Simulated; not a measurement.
# MoS3 at 3 levels of theory: results, times and hardware

MoS3 has 4 atoms, and is taken here as neutral and with spin multiplicity 1. A run at the PBE0-D4/def2-TZVPD level (178 basis functions) needed 2.5 s, on 4 threads of an Arm Neoverse V2, building on an earlier run. Every run below took under ten seconds.

Neighbour distances: Mo–S 2.16 Å. Single points, computed with an electronic-structure code. Settings: def2-TZVPD (178 functions); no search from other starts; core potential; started from an earlier run. Each run used 4 threads of an Arm Neoverse V2.
- PBE-D4: 2.1 s; energy −1262.44902 hartree, HOMO–LUMO gap 0.06 eV
- r²SCAN-D4: 3.9 s; energy −1262.86650 hartree, HOMO–LUMO gap 0.40 eV
- PBE0-D4: 2.5 s; energy −1262.46513 hartree, HOMO–LUMO gap 2.05 eV

No ratio to PBE-D4 is drawn for r²SCAN-D4 or PBE0-D4, because of a start from an earlier run.

The PBE0-D4 run was launched with `dft run in.yaml --threads 4 --pin off --events-out ev --progress --plain --max-ram 3916MiB`.

Times are wall-clock times, each measured once on a host shared with other jobs, which makes it rough. The times of the program are those of a development build of December 2026. Results belong to these settings; their convergence is not shown here.
